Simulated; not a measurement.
# SiPNH4 at 2 levels of theory: results, times and hardware

SiPNH4 (SMILES [SiH]=[NH+]P) has 7 atoms, and is taken here with a charge of +1 and with spin multiplicity 2. A run at the r²SCAN-D4/def2-SVP level (70 basis functions) finished in 1.6 s, on 1 thread of an Intel Xeon 6975P-C (Granite Rapids).

Neighbour distances include: P–N 1.80 Å, Si–N 1.68 Å, P–H 1.40 Å, Si–H 1.46 Å. Single points, run with an electronic-structure code. Settings: unrestricted. Each one ran with 1 thread of an Intel Xeon 6975P-C (Granite Rapids).
- r²SCAN-D4 (def2-SVP, 70 functions; no search from other starts): 1.6 s; energy −687.34363 hartree
- HF (STO-3G, 27 functions): 0.22 s; energy −678.37495 hartree

No ratio is drawn from the two times, since the runs differ in settings.

The r²SCAN-D4/def2-SVP run was launched with `dft run input.yaml --threads 1 --pin off --max-ram 2610MiB --events-out events.jsonl --progress --plain --runs-dir runs`.

Times are wall-clock times, each measured once on a host shared with other jobs, which makes it rough. The times of the program are those of a development build of December 2026. Unless noted, its times include a search for a lower state from other starts. The results hold for the settings shown, and need not be converged.
